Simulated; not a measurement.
# Timings for In4N4: PBE, PBE0 and more

In4N4 has 8 atoms, and is taken here as neutral and with spin multiplicity 1. A run at the PBE0-D4/def2-TZVPD level (372 basis functions) finished in 19 s, on 4 threads of an Arm Neoverse V2. Every run below took under a minute.

Neighbour distances: In–In 3.12 Å, In–N 2.32 to 2.53 Å, N–N 1.33 to 1.34 Å. Single points, run with an electronic-structure code. Settings: def2-TZVPD (372 functions); no search from other starts; core potential. Hardware for each run: 4 threads of an Arm Neoverse V2.

| Method | Energy (hartree) | HOMO–LUMO gap (eV) | Wall time | Notes |
| --- | --- | --- | --- | --- |
| PBE-D4 | −979.49194 | 0.97 | 9.0 s | started from an earlier run |
| BHLYP-D4 | −979.22926 | 3.82 | 21 s | started from an earlier run |
| PBE0-D4 | −979.43705 | 2.40 | 19 s |  |

No ratio to PBE-D4 is drawn for BHLYP-D4 or PBE0-D4, because of different settings or a start from an earlier run.

The PBE0-D4 run was launched with `dft run in.yaml --threads 4 --pin off --events-out ev --progress --plain --max-ram 6963MiB`.

Times are wall-clock times, each measured once on a shared host, where other jobs can slow it. The program was a development build of December 2026, and later builds may differ in speed. The results hold for the settings shown, and need not be converged.
